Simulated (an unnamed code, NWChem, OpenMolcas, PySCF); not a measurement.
# Timings for SnSiH4ClF: PBE, CCSD(T) and more

SnSiH4ClF (SMILES [F][SnH]([SiH3])[Cl]) has 8 atoms, and is taken here as neutral and with spin multiplicity 1. A run at the CCSD(T)/def2-SVP level (96 basis functions) took 67 s in the unnamed code, on 1 thread of an Arm Neoverse N1.

Neighbour distances include: Sn–Cl 2.33 Å, Sn–Si 2.56 Å, Sn–F 1.92 Å, Sn–H 1.70 Å. Single points, run with the unnamed code. Settings: def2-SVP (96 functions); core potential. Each one ran with 1 thread of an Arm Neoverse N1.

| Method | Energy (hartree) | Correlation energy (hartree) | HOMO–LUMO gap (eV) | Wall time | Notes |
| --- | --- | --- | --- | --- | --- |
| BLYP | −1065.89419 | – | 5.07 | 14 s |  |
| PBE | −1065.53281 | – | 5.15 | 15 s |  |
| r²SCAN | −1065.96381 | – | 5.73 | 32 s |  |
| HF | −1063.29487 | – | 13.30 | 6.9 s |  |
| B3LYP | −1066.08794 | – | 6.81 | 17 s |  |
| BHLYP | −1065.87100 | – | 9.35 | 21 s |  |
| CAM-B3LYP | −1065.95230 | – | 9.62 | 21 s |  |
| B2PLYP | −1065.34930 | – | – | 28 s | 15 frozen orbitals |
| MP2 | −1063.82240 | −0.52753 | – | 8.4 s | 15 frozen orbitals |
| RPA@PBE | −1064.13004 | −0.89046 | – | 28 s | 15 frozen orbitals |
| CCSD(T) | −1063.88219 | −0.58733 | – | 67 s | 15 frozen orbitals |

On like hardware and at like settings, B2PLYP took about 1.9 times as long as PBE, MP2 about 0.57 times and RPA@PBE about 1.9 times. A ratio under one can come from fewer iterations or a quieter host. No ratio to PBE is drawn for CCSD(T), since the runs differ in settings. MP2 gives 90 % of the correlation energy of CCSD(T).

The geometry is the same as above. Single points, run with OpenMolcas 26.06. Settings: def2-SVP (96 functions); core potential. Each one ran with 1 thread of an Intel Xeon Platinum 8259CL (Cascade Lake).

| Method | Energy (hartree) | Correlation energy (hartree) | HOMO–LUMO gap (eV) | Dipole (D) | Notes |
| --- | --- | --- | --- | --- | --- |
| PBE | −1065.53282 | – | 5.15 | 3.37 | also forces |
| r²SCAN | −1065.96375 | – | 5.73 | 3.61 | also forces |
| HF | −1063.29487 | – | 13.30 | 4.13 | also forces |
| PBE0 | −1065.61482 | – | 7.32 | 3.66 | also forces |
| B2PLYP | −1065.34930 | – | – | – | 15 frozen orbitals |
| MP2 | −1063.82240 | −0.52753 | – | – | 15 frozen orbitals |
| CCSD(T) | −1063.88219 | −0.58733 | – | – | 15 frozen orbitals; Cholesky decomposition |

The geometry is the same as above. Single points, run with NWChem 7.3.0. Settings: core potential.

| Method | Basis | Energy (hartree) | Correlation energy (hartree) | HOMO–LUMO gap (eV) | Dipole (D) | Hardware | Notes |
| --- | --- | --- | --- | --- | --- | --- | --- |
| PBE | def2-SVP (96 functions) | −1065.53281 | – | 5.15 | 3.37 | 1 thread, Intel Xeon at 2.3 GHz | also forces |
| HF | def2-SVP (96 functions) | −1063.29487 | – | 13.30 | 4.13 | 1 thread, Intel Xeon at 2.3 GHz | also forces |
| PBE0 | def2-SVP (96 functions) | −1065.61482 | – | – | – | 1 thread, Intel Xeon at 2.3 GHz | also forces |
| B2PLYP | def2-TZVP (179 functions) | −1065.86228 | – | – | – | 1 thread, Intel Xeon 6975P-C (Granite Rapids) | 15 frozen orbitals |
| MP2 | def2-SVP (96 functions) | −1063.82240 | −0.52753 | – | – | 1 thread, Intel Xeon at 2.3 GHz | 15 frozen orbitals; also forces |
| CCSD(T) | def2-SVP (96 functions) | −1063.88219 | −0.58733 | – | – | 1 thread, Intel Xeon at 2.3 GHz | 15 frozen orbitals |

MP2/def2-SVP gives 90 % of the correlation energy of CCSD(T)/def2-SVP.

The geometry is the same as above. Single points, run with PySCF 2.14.0. Settings: core potential. Hardware for each run: 1 thread of an Intel Xeon 6975P-C (Granite Rapids).

| Method | Basis | Energy (hartree) | Correlation energy (hartree) | HOMO–LUMO gap (eV) | Dipole (D) | Notes |
| --- | --- | --- | --- | --- | --- | --- |
| PBE | def2-SVP (96 functions) | −1065.53281 | – | 5.15 | 3.37 | also forces |
| r²SCAN | def2-TZVP (179 functions) | −1066.36599 | – | 5.68 | 3.74 | also forces |
| HF | def2-SVP (96 functions) | −1063.29487 | – | 13.30 | 4.13 | also forces |
| PBE0 | def2-SVP (96 functions) | −1065.61482 | – | 7.32 | 3.66 | also forces |
| B2PLYP | def2-TZVP (179 functions) | −1065.86229 | – | – | – | 15 frozen orbitals |
| MP2 | def2-TZVP (179 functions) | −1064.56942 | −0.87104 | – | – | 15 frozen orbitals; also forces |

On like hardware and at like settings, PBE0/def2-SVP took about as long as PBE/def2-SVP. No ratio to PBE/def2-SVP is drawn for r²SCAN/def2-TZVP, B2PLYP/def2-TZVP or MP2/def2-TZVP, since the runs differ in settings.

The CCSD(T)/def2-SVP (unnamed code) run was launched with `dft run in.yaml --threads 1 --pin off --max-ram 3480MiB --events-out events.jsonl --progress --plain --runs-dir runs`.

Each time is the wall time of a single run on a host shared with other jobs, which makes it rough. The times of the unnamed code are those of a development build of December 2026. Unless noted, its times include a search for a lower state from other starts. Results belong to these settings; their convergence is not shown here.
